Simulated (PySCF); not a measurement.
# C7H9FS: results and run times by method

C7H9FS (SMILES C=CC1(F)C=CSCC1) has 18 atoms, and is taken here as neutral and with spin multiplicity 1. A TDDFT calculation at the B3LYP/def2-SVPD level (262 basis functions) needed 1.9 min in PySCF, on 1 thread of an Intel Xeon at 2.5 GHz. Every run below took under five minutes.

Neighbour distances: C–S 1.74 to 1.82 Å, C–F 1.39 Å, C–C 1.33 to 1.53 Å, C–H 1.09 to 1.10 Å. TDDFT calculation with polarisability, computed with PySCF 2.14.0 (with in-house routines). Settings: def2-SVPD (262 functions); density fitting; continuum solvent, dimethylsulfoxide. B3LYP (6 singlets) took 1.9 min on 1 thread of an Intel Xeon at 2.5 GHz. Result: lowest singlet excitation 4.93 eV, HOMO–LUMO gap 5.69 eV.

The geometry is the same as above. NMR calculation, computed with PySCF 2.14.0 (with in-house routines). Settings: pcSseg-1 (205 functions); density fitting; continuum solvent, dimethylsulfoxide. PBE0 took 97 s on 1 thread of an Intel Xeon at 2.5 GHz. Result: mean C shielding 85.4 ppm, mean H shielding 26.82 ppm, HOMO–LUMO gap 6.24 eV.

Each time is the wall time of a single run on a host shared with other jobs, which makes it rough. Results belong to these settings; their convergence is not shown here.
